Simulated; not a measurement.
# Timings for C3H12BNO: BLYP, CCSD(T) and more

C3H12BNO (SMILES CO[B-](C)(C)[NH3+]) has 18 atoms, and is taken here as neutral and with spin multiplicity 1. A run at the CCSD(T)/def2-SVP level (144 basis functions) needed 8.0 s, on 4 threads of an AMD EPYC 9R45 (Zen 5).

Neighbour distances include: C–O 1.39 Å, B–O 1.44 Å, B–N 1.72 Å, B–C 1.61 Å. Single points, computed with an electronic-structure code. Each one ran with 4 threads of an AMD EPYC 9R45 (Zen 5).

| Method | Basis | Energy (hartree) | Correlation energy (hartree) | HOMO–LUMO gap (eV) | Dipole (D) | Wall time | Notes |
| --- | --- | --- | --- | --- | --- | --- | --- |
| BLYP-D4 | def2-TZVPP (354 functions) | −276.43772 | – | 4.52 | – | 1.5 s |  |
| revPBE-D4 | def2-TZVPP (354 functions) | −276.48912 | – | 4.66 | – | 1.5 s |  |
| B97M-V | def2-TZVPP (354 functions) | −276.52592 | – | 5.25 | – | 4.9 s |  |
| r²SCAN-D4 | def2-TZVPP (354 functions) | −276.38251 | – | 5.64 | 4.56 | 2.7 s | also forces |
| HSE06-D4 | def2-TZVPP (354 functions) | −276.20302 | – | 6.21 | – | 2.3 s |  |
| PBE0-D4 | def2-TZVPP (354 functions) | −276.22013 | – | 6.99 | – | 2.1 s |  |
| r²SCANh-D4 | def2-TZVPP (354 functions) | −276.37152 | – | 6.46 | – | 2.9 s |  |
| PBE-QIDH | def2-TZVPP (354 functions) | −276.17736 | – | – | – | 4.0 s | 6 frozen orbitals |
| MP2 | def2-TZVPP (354 functions) | −275.87423 | −1.12260 | – | – | 2.8 s | 6 frozen orbitals |
| RPA@PBE | def2-TZVPP (354 functions) | −276.54725 | −1.85585 | – | – | 4.4 s | 6 frozen orbitals |
| CCSD(T) | def2-SVP (144 functions) | −275.44420 | −1.00425 | – | – | 8.0 s | 6 frozen orbitals |

On like hardware and at like settings, PBE-QIDH/def2-TZVPP took about 2.7 times as long as BLYP-D4/def2-TZVPP, MP2/def2-TZVPP about 1.9 times and RPA@PBE/def2-TZVPP about 2.9 times. No ratio to BLYP-D4/def2-TZVPP is drawn for r²SCAN-D4/def2-TZVPP or CCSD(T)/def2-SVP, since the runs differ in settings.

The CCSD(T)/def2-SVP run was launched with `dft run in.yaml --threads 4 --pin off --events-out ev --progress --plain --max-ram 11315MiB`.

Times are wall-clock times, each measured once on a host shared with other jobs, which makes it rough. The program was a development build of December 2026, and later builds may differ in speed. Unless noted, its times include a search for a lower state from other starts. Results belong to these settings; their convergence is not shown here.
